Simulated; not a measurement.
# How long does CCSD(T) take for C3H11BBrN?

C3H11BBrN (SMILES CC[NH2+][BH-](C)Br) has 17 atoms, and is taken here as neutral and with spin multiplicity 1. A run at the CCSD(T)/def2-SVP level (157 basis functions) took 14 s, on 4 threads of an AMD EPYC 9R45 (Zen 5). Every run below took under a minute.

Neighbour distances include: B–Br 2.07 Å, C–N 1.48 Å, C–C 1.52 Å, B–N 1.63 Å. Single points, run with an electronic-structure code. Each one ran with 4 threads of an AMD EPYC 9R45 (Zen 5).
- MP2 (def2-TZVPP, 357 functions; 14 frozen orbitals): 3.9 s; energy −2772.85386 hartree, correlation energy −1.15402 hartree
- CCSD(T) (def2-SVP, 157 functions; 14 frozen orbitals): 14 s; energy −2772.21015 hartree, correlation energy −1.04315 hartree

No ratio is drawn from the two times, since the runs differ in settings.

Another geometry was used too. Neighbour distances include: B–Br 2.02 Å, C–N 1.47 Å, C–C 1.52 Å, B–N 1.65 Å. Single point, computed with an electronic-structure code. Settings: def2-SVP (157 functions); no search from other starts. r²SCAN-D4 took 0.70 s on 4 threads of an AMD EPYC 9R45 (Zen 5). Result: energy −2774.17558 hartree.

The CCSD(T)/def2-SVP run was launched with `dft run input.yaml --threads 4 --pin off --max-ram 7830MiB --events-out events.jsonl --progress --plain --runs-dir runs`.

Each time is the wall time of a single run on a host shared with other jobs, which makes it rough. The program was a development build of December 2026, and later builds may differ in speed. Unless noted, its times include a search for a lower state from other starts. The results hold for the settings shown, and need not be converged.
